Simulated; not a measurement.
# The cost of calculations on HfH3O3Br

HfH3O3Br has 8 atoms, and is taken here as neutral and with spin multiplicity 3, which need not be its ground state. A run at the CCSD(T)/def2-SVP level (121 basis functions) finished in 3.9 min, on 2 threads of an Arm Neoverse V1. Every run below took under five minutes.

Neighbour distances: Hf–Br 2.80 Å, Hf–O 1.92 to 2.11 Å, O–H 0.95 to 0.97 Å. Single points, computed with an electronic-structure code. Settings: unrestricted; core potential. Hardware for each run: 2 threads of an Arm Neoverse V1.
- MP2 (def2-TZVPP, 239 functions; 12 frozen orbitals): 52 s; energy −2847.78643 hartree, correlation energy −1.30169 hartree
- CCSD(T) (def2-SVP, 121 functions; 12 frozen orbitals): 3.9 min; energy −2846.91120 hartree, correlation energy −1.04332 hartree

No ratio is drawn from the two times, since the runs differ in settings.

The CCSD(T)/def2-SVP run was launched with `dft run input.yaml --threads 2 --pin off --max-ram 5220MiB --events-out events.jsonl --progress --plain --runs-dir runs`.

Times are wall-clock times, each measured once on a host shared with other jobs, which makes it rough. The times of the program are those of a development build of December 2026. Unless noted, its times include a search for a lower state from other starts. The results hold for the settings shown, and need not be converged.
